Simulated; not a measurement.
# What r²SCAN and CCSD(T) cost for C3H4FGeNO

C3H4FGeNO (SMILES Fc1co[c]([GeH3])n1) has 11 atoms, and is taken here as neutral and with spin multiplicity 1. A run at the CCSD(T)/def2-SVP level (136 basis functions) took 81 s, on 2 threads of an Intel Xeon at 2.5 GHz (Skylake/Cascade Lake).

Neighbour distances include: Ge–C 1.96 Å, C–F 1.32 Å, C–O 1.36 Å, C–N 1.31 to 1.36 Å. Single points, computed with an electronic-structure code. Each run used 2 threads of an Intel Xeon at 2.5 GHz (Skylake/Cascade Lake).

| Method | Basis | Energy (hartree) | Correlation energy (hartree) | Wall time | Notes |
| --- | --- | --- | --- | --- | --- |
| MP2 | def2-TZVPP (290 functions) | −2421.54048 | −1.39801 | 35 s | 15 frozen orbitals |
| CCSD(T) | def2-SVP (136 functions) | −2420.67408 | −1.20498 | 81 s | 15 frozen orbitals |

No cost ratio is given, since the runs differ in settings.

Another geometry was used too. Neighbour distances include: Ge–C 1.93 Å, C–F 1.32 Å, C–O 1.34 to 1.35 Å, C–N 1.30 to 1.35 Å. Single point, run with an electronic-structure code. Settings: def2-SVP (136 functions); no search from other starts. r²SCAN-D4 took 4.5 s on 2 threads of an Intel Xeon at 2.5 GHz (Skylake/Cascade Lake). Result: energy −2422.80605 hartree, HOMO–LUMO gap 4.88 eV.

The CCSD(T)/def2-SVP run was launched with `dft run input.yaml --threads 2 --pin off --max-ram 5220MiB --events-out events.jsonl --progress --plain --runs-dir runs`.

Times are wall-clock times, each measured once on a host shared with other jobs, which makes it rough. The times of the program are those of a development build of December 2026. Unless noted, its times include a search for a lower state from other starts. The results hold for the settings shown, and need not be converged.
